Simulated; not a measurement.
# The cost of calculations on ZnAl47O71

The system is a supercell of composition ZnAl47O71. A run at the HSE06 level (119 atoms, 1×1×1 k mesh) finished in 73 s, on one NVIDIA H100 GPU and 4 threads of an AMD EPYC 7R13 (Zen 3). Every run below took under five minutes.

Cell: 119 atoms, edges of 9.548, 9.548 and 13.014 Å, angles of 90°, 90° and 120°, 8.63 Å³ per atom. Single points with forces, populations and analysis of states, run with an electronic-structure code. Settings: spin-polarised. Each one ran with one NVIDIA H100 GPU and 4 threads of an AMD EPYC 7R13 (Zen 3).

| Method | Basis | k mesh | Gap (eV) | Largest force (eV/Å) | Net moment (μB) | Wall time | Notes |
| --- | --- | --- | --- | --- | --- | --- | --- |
| PBE | PAW, 420 eV | 1×1×1 shifted | 1.18 | 0.205 | 1.00 | 9.9 s | symmetry off |
| r²SCAN | PAW, 500 eV | 1×1×1 shifted | 1.70 | 0.177 | 1.00 | 19 s | symmetry off |
| HSE06 | PAW, 420 eV | 1×1×1 | 2.30 | 0.360 | 1.00 | 73 s |  |

No ratio to PBE is drawn for r²SCAN or HSE06, since the runs differ in settings.

The HSE06 run was launched with `dft run in.yaml --threads 4 --pin off --max-ram 61750MiB --runs-dir r --events-out ev --progress --plain --backend cuda --devices 0, --max-vram 37GiB`.

Times are wall-clock times, each measured once on a host shared with other jobs, which makes it rough. Other jobs may have used the GPU too. The program was a development build of December 2026, and later builds may differ in speed. With spin, its times can include a search for a lower state. Gaps lie between the cell's highest filled and lowest empty level on the k mesh. The 1×1×1 mesh is coarse, and a denser one would cost more. The results hold for the settings shown, and need not be converged.
